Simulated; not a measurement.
# The cost of calculations on CH4Br2Si

CH4Br2Si (SMILES BrC[SiH2]Br) has 8 atoms, and is taken here as neutral and with spin multiplicity 1. A run at the CCSD(T)/def2-TZVPP level (225 basis functions) finished in 3.4 min, on 4 threads of an Arm Neoverse V1. Every run below took under five minutes.

Neighbour distances include: Si–Br 2.23 Å, C–Br 1.95 Å, Si–C 1.87 Å, Si–H 1.48 Å. Single points, run with an electronic-structure code. Hardware for each run: 4 threads of an Arm Neoverse V1.

| Method | Basis | Energy (hartree) | Correlation energy (hartree) | HOMO–LUMO gap (eV) | Dipole (D) | Wall time | Notes |
| --- | --- | --- | --- | --- | --- | --- | --- |
| PBE-D4 | def2-TZVPP (225 functions) | −5477.41776 | – | 5.14 | 0.60 | 2.6 s | also forces |
| r²SCAN-D4 | def2-TZVPP (225 functions) | −5478.31443 | – | 5.68 | 0.59 | 5.5 s | also forces |
| B3LYP-D4 | def2-TZVPP (225 functions) | −5478.48591 | – | 6.89 | 0.55 | 6.0 s | also forces |
| PBE0-D4 | def2-TZVPP (225 functions) | −5477.63361 | – | 7.37 | – | 4.0 s |  |
| ωB97X-V | def2-TZVPP (225 functions) | −5477.86724 | – | 11.88 | – | 10 s |  |
| B2PLYP | def2-TZVPP (225 functions) | −5477.46749 | – | – | – | 6.5 s | 24 frozen orbitals |
| MP2 | def2-QZVPP (425 functions) | −5475.65893 | −1.50464 | – | – | 23 s | 24 frozen orbitals |
| CCSD(T) | def2-TZVPP (225 functions) | −5474.95908 | −0.91439 | – | – | 3.4 min | 24 frozen orbitals |

At the same numerical settings on the same kind of machine, r²SCAN-D4/def2-TZVPP took about 2.1 times as long as PBE-D4/def2-TZVPP, and B3LYP-D4/def2-TZVPP about 2.3 times. No ratio to PBE-D4/def2-TZVPP is drawn for the other higher levels, since the runs differ in settings.

The CCSD(T)/def2-TZVPP run was launched with `dft run in.yaml --threads 4 --pin off --events-out ev --progress --plain --max-ram 10444MiB`.

Times are wall-clock times, each measured once on a host shared with other jobs, which makes it rough. The times of the program are those of a development build of December 2026. Unless noted, its times include a search for a lower state from other starts. The results hold for the settings shown, and need not be converged.
